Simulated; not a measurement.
# What r²SCAN and CCSD(T) cost for C4H4Cl2Si

C4H4Cl2Si (SMILES Cl[Si]1(Cl)C=CC=C1) has 11 atoms, and is taken here as neutral and with spin multiplicity 1. A run at the CCSD(T)/def2-SVP level (130 basis functions) needed 26 s, on 2 threads of an Arm Neoverse V1. Every run below took under a minute.

Neighbour distances: Si–Cl 2.08 Å, Si–C 1.87 Å, C–C 1.36 to 1.49 Å, C–H 1.10 Å. Single points, computed with an electronic-structure code. Each one ran with 2 threads of an Arm Neoverse V1.
- MP2 (def2-TZVPP, 306 functions; 19 frozen orbitals): 18 s; energy −1363.01774 hartree, correlation energy −1.11269 hartree
- CCSD(T) (def2-SVP, 130 functions; 19 frozen orbitals): 26 s; energy −1362.27465 hartree, correlation energy −0.96032 hartree

No cost ratio is given, since the runs differ in settings.

Another geometry was used too. Neighbour distances: Si–Cl 2.02 Å, Si–C 1.89 Å, C–C 1.34 to 1.46 Å, C–H 1.08 Å. Single point, run with an electronic-structure code. Settings: def2-SVP (130 functions); no search from other starts. r²SCAN-D4 took 3.9 s on 2 threads of an Arm Neoverse V1. Result: energy −1364.12864 hartree, HOMO–LUMO gap 3.32 eV.

The CCSD(T)/def2-SVP run was launched with `dft run input.yaml --threads 2 --pin off --max-ram 5220MiB --events-out events.jsonl --progress --plain --runs-dir runs`.

Each time is the wall time of a single run on a shared host, where other jobs can slow it. The program was a development build of December 2026, and later builds may differ in speed. Unless noted, its times include a search for a lower state from other starts. The results hold for the settings shown, and need not be converged.
